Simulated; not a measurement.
# CH3AlO: results and run times by method

CH3AlO (SMILES [CH3][Al+][O-]) has 6 atoms, and is taken here as neutral and with spin multiplicity 3, which need not be its ground state. A run at the PBE0-DH/def2-TZVPP level (146 basis functions) needed 96 s, on 2 threads of an AMD EPYC 7R13 (Zen 3). Every run below took under five minutes.

Neighbour distances: Al–O 1.57 Å, Al–C 2.00 Å, C–H 1.10 Å. Single point, computed with an electronic-structure code. Settings: def2-SVP (61 functions); unrestricted; no search from other starts. r²SCAN-D4 took 22 s on 1 thread of an Intel Xeon at 2.5 GHz (Skylake/Cascade Lake). Result: energy −357.15776 hartree.

Another geometry was used too. Neighbour distances: Al–O 1.60 Å, Al–C 1.93 Å, C–H 1.09 Å. Single point with forces, run with an electronic-structure code. Settings: def2-TZVPP (146 functions); unrestricted. PBE0-DH (7 frozen orbitals) took 96 s on 2 threads of an AMD EPYC 7R13 (Zen 3). Result: energy −357.21452 hartree.

The PBE0-DH/def2-TZVPP run was launched with `dft run in.yaml --threads 2 --pin off --events-out ev --progress --plain --max-ram 32768MiB --backend cpu`.

Times are wall-clock times, each measured once on a shared host, where other jobs can slow it. The times of the program are those of a development build of December 2026. Unless noted, its times include a search for a lower state from other starts. Results belong to these settings; their convergence is not shown here.
